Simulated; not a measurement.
# C4H3ClNP at 3 levels of theory: results, times and hardware

C4H3ClNP (SMILES Clc1ccncp1) has 10 atoms, and is taken here as neutral and with spin multiplicity 1. A run at the CCSD(T)/def2-SVP level (121 basis functions) needed 29 s, on 2 threads of an Intel Xeon at 2.7 GHz.

Neighbour distances include: C–Cl 1.73 Å, C–P 1.75 Å, C–N 1.32 to 1.33 Å, C–C 1.39 to 1.40 Å. Single points, computed with an electronic-structure code. Each one ran with 2 threads of an Intel Xeon at 2.7 GHz.
- MP2 (def2-TZVPP, 281 functions; 15 frozen orbitals): 23 s; energy −1009.12268 hartree, correlation energy −1.15531 hartree
- CCSD(T) (def2-SVP, 121 functions; 15 frozen orbitals): 29 s; energy −1008.46255 hartree, correlation energy −1.00635 hartree

No cost ratio is given, since the runs differ in settings.

Another geometry was used too. Neighbour distances include: C–Cl 1.73 Å, C–P 1.75 Å, C–N 1.31 to 1.32 Å, C–C 1.38 to 1.39 Å. Single point, computed with an electronic-structure code. Settings: def2-SVP (121 functions); no search from other starts. r²SCAN-D4 took 3.3 s on 2 threads of an Intel Xeon at 2.7 GHz. Result: energy −1009.93363 hartree.

The CCSD(T)/def2-SVP run was launched with `dft run input.yaml --threads 2 --pin off --max-ram 4350MiB --events-out events.jsonl --progress --plain --runs-dir runs`.

Times are wall-clock times, each measured once on a shared host, where other jobs can slow it. The times of the program are those of a development build of December 2026. Unless noted, its times include a search for a lower state from other starts. Results belong to these settings; their convergence is not shown here.
